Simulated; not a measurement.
# Li17Nb15O48 at 3 levels of theory: results, times and hardware

The system is a supercell of composition Li17Nb15O48 with a charge of −1 per cell. A run at the HSE06 level (80 atoms, 1×1×1 k mesh) finished in 36 s, on one NVIDIA H100 GPU and 4 threads of an AMD EPYC 7R13 (Zen 3), building on an earlier run. Every run below took under a minute.

Cell: 80 atoms, edges of 11.101 Å, angles of 55.7°, 10.90 Å³ per atom. Single points with forces, computed with an electronic-structure code. Settings: a 1×1×1 k mesh; spin-polarised; total moment held. Hardware for each run: one NVIDIA H100 GPU and 4 threads of an AMD EPYC 7R13 (Zen 3).
- PBE (plane waves to 420 eV with PAW (an earlier set); started from an earlier run): 4.2 s; gap 0.68 eV, largest force 0.020 eV/Å, net moment 1.00 μB
- r²SCAN (plane waves to 500 eV with PAW (an earlier set)): 5.2 s; gap 1.31 eV, largest force 0.620 eV/Å, net moment 1.00 μB
- HSE06 (plane waves to 420 eV with PAW (an earlier set); started from an earlier run; also populations, field gradients and analysis of states): 36 s; gap 2.56 eV, largest force 1.047 eV/Å, net moment 1.00 μB

No ratio to PBE is drawn for r²SCAN or HSE06, since the runs differ in settings. From PBE to HSE06 the gap goes from 0.68 to 2.56 eV.

Times are wall-clock times, each measured once on a host shared with other jobs, which makes it rough. Other jobs may have used the GPU too. The times of the program are those of a development build of December 2026. With spin, its times can include a search for a lower state. Gaps lie between the cell's highest filled and lowest empty level on the k mesh. The 1×1×1 mesh is coarse, and a denser one would cost more. Results belong to these settings; their convergence is not shown here.
